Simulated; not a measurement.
# How long does B3LYP5 take for CH3FGaI?

CH3FGaI (SMILES [CH3][Ga]([F])[I]) has 7 atoms, and is taken here as neutral and with spin multiplicity 3, which need not be its ground state. A run at the B3LYP5/def2-TZVPP level (202 basis functions) needed 21 s, on 4 threads of an AMD EPYC 7B13 (Zen 3).

Neighbour distances: Ga–I 2.47 Å, Ga–F 1.75 Å, Ga–C 1.95 Å, C–H 1.09 Å. Single points, run with an electronic-structure code. Settings: unrestricted; core potential. Each one ran with 4 threads of an AMD EPYC 7B13 (Zen 3).

| Method | Basis | Energy (hartree) | Dipole (D) | Wall time | Notes |
| --- | --- | --- | --- | --- | --- |
| SVWN5 | def2-SVPD (140 functions) | −2357.45690 | 2.74 | 8.0 s | also forces |
| B3LYP5 | def2-TZVPP (202 functions) | −2362.16341 | – | 21 s |  |

No cost ratio is given, since the runs differ in settings.

The B3LYP5/def2-TZVPP run was launched with `dft run in.yaml --threads 4 --pin off --events-out ev --progress --plain --max-ram 10444MiB`.

Each time is the wall time of a single run on a host shared with other jobs, which makes it rough. The program was a development build of December 2026, and later builds may differ in speed. Unless noted, its times include a search for a lower state from other starts. Results belong to these settings; their convergence is not shown here.
